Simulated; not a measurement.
RuSi23O48 at 3 levels of theory: results, times and hardware

The system is a supercell of composition RuSi23O48 with a charge of +1 per cell. A run at the HSE06 level (72 atoms, 1×1×1 k mesh) took 29 s, on one NVIDIA H100 GPU and 4 threads of an AMD EPYC 7R13 (Zen 3), building on an earlier run. Every run below took under a minute.

Cell: 72 atoms, edges of 10.042, 10.042 and 11.019 Å, angles of 90°, 90° and 120°, 13.36 Å³ per atom. Single points with forces, computed with an electronic-structure code. Settings: spin-polarised; total moment held. Each run used one NVIDIA H100 GPU and 4 threads of an AMD EPYC 7R13 (Zen 3).

Method  Basis                         k mesh         Gap (eV)  Largest force (eV/Å)  Net moment (μB)  Wall time  Notes
PBE     PAW (an earlier set), 420 eV  2×2×2 shifted  0.65      0.020                 1.00             14 s       started from an earlier run; also populations, field gradients and analysis of states
r²SCAN  PAW (an earlier set), 500 eV  1×1×1          0.99      0.299                 1.00             6.9 s
HSE06   PAW (an earlier set), 420 eV  1×1×1          2.43      0.822                 1.00             29 s       started from an earlier run; also populations, field gradients and analysis of states

No ratio to PBE is drawn for r²SCAN or HSE06, since the runs differ in settings.

Times are wall-clock times, each measured once on a shared host, where other jobs can slow it. Other jobs may have used the GPU too. The program was a development build of December 2026, and later builds may differ in speed. With spin, its times can include a search for a lower state. Gaps lie between the cell's highest filled and lowest empty level on the k mesh. The 1×1×1 mesh is coarse, and a denser one would cost more. Results belong to these settings; their convergence is not shown here.
